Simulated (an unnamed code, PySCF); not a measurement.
# C3H12BPSi: results and run times by method

C3H12BPSi (SMILES BP[SiH2]CCC) has 18 atoms, and is taken here as neutral and with spin multiplicity 1. A TDDFT calculation at the CAM-B3LYP/def2-SVPD level (224 basis functions) finished in PySCF.

Neighbour distances include: Si–P 2.24 Å, Si–C 1.91 Å, B–P 1.83 Å, C–C 1.52 to 1.53 Å. Single points, computed with the unnamed code. Each one ran with 4 threads of an Arm Neoverse V1.
- r²SCAN-D4 (def2-SVP, 152 functions; no search from other starts): 2.2 s; energy −776.77478 hartree
- HF (STO-3G, 50 functions): 0.20 s; energy −766.12832 hartree

No ratio is drawn from the two times, since the runs differ in settings.

Another geometry was used too. Neighbour distances include: Si–P 2.25 Å, B–P 1.85 Å, Si–C 1.89 Å, C–C 1.52 to 1.53 Å. TDDFT calculation with polarisability, run with PySCF 2.14.0 (with in-house routines). Settings: def2-SVPD (224 functions); density fitting; continuum solvent, tetrahydrofuran; CAM-B3LYP (6 singlets). Result: lowest singlet excitation 4.74 eV, HOMO–LUMO gap 7.87 eV.

The r²SCAN-D4/def2-SVP run was launched with `dft run input.yaml --threads 4 --pin off --max-ram 7830MiB --events-out events.jsonl --progress --plain --runs-dir runs`.

Each time is the wall time of a single run on a host shared with other jobs, which makes it rough. The times of the unnamed code are those of a development build of December 2026. Unless noted, its times include a search for a lower state from other starts. The results hold for the settings shown, and need not be converged.
